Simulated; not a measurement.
# What PBEsol and r²SCAN cost for Co2Al3

The system is a crystal of composition Co2Al3. A relaxation of cell and atoms at the r²SCAN level (5 atoms, 12×12×8 k mesh) finished in 11 min, on 1 thread of an Intel Xeon Platinum 8259CL (Cascade Lake).

Starting cell: 5 atoms, space group P-3m1, edges of 4.024, 4.024 and 4.883 Å, angles of 90°, 90° and 120°, 13.69 Å³ per atom. Relaxation of cell and atoms, computed with an electronic-structure code. Further output: populations. Settings: plane waves to 500 eV with PAW; a 12×12×8 k mesh; spin-polarised. r²SCAN took 11 min on 1 thread of an Intel Xeon Platinum 8259CL (Cascade Lake). Result: relaxed volume 13.38 Å³/atom, no gap, net moment 0.72 μB.

Starting cell: 5 atoms, space group P-3m1, edges of 4.021, 4.021 and 4.881 Å, angles of 90°, 90° and 120°, 13.66 Å³ per atom. Relaxation of cell and atoms, computed with an electronic-structure code. Settings: plane waves to 420 eV with PAW; a 12×12×8 k mesh; no spin polarisation. PBEsol took 46 s on 1 thread of an AMD EPYC 7R43 (Zen 3). Result: relaxed volume 13.31 Å³/atom, no gap.

The r²SCAN run was launched with `dft run input.yaml --threads 1 --pin off --max-ram 2560MiB --backend cpu --events-out ev --progress --plain --runs-dir out`.

Each time is the wall time of a single run on a shared host, where other jobs can slow it. The program was a development build of December 2026, and later builds may differ in speed. With spin, its times can include a search for a lower state. Some runs may not have reached the lowest state. Results belong to these settings; their convergence is not shown here.
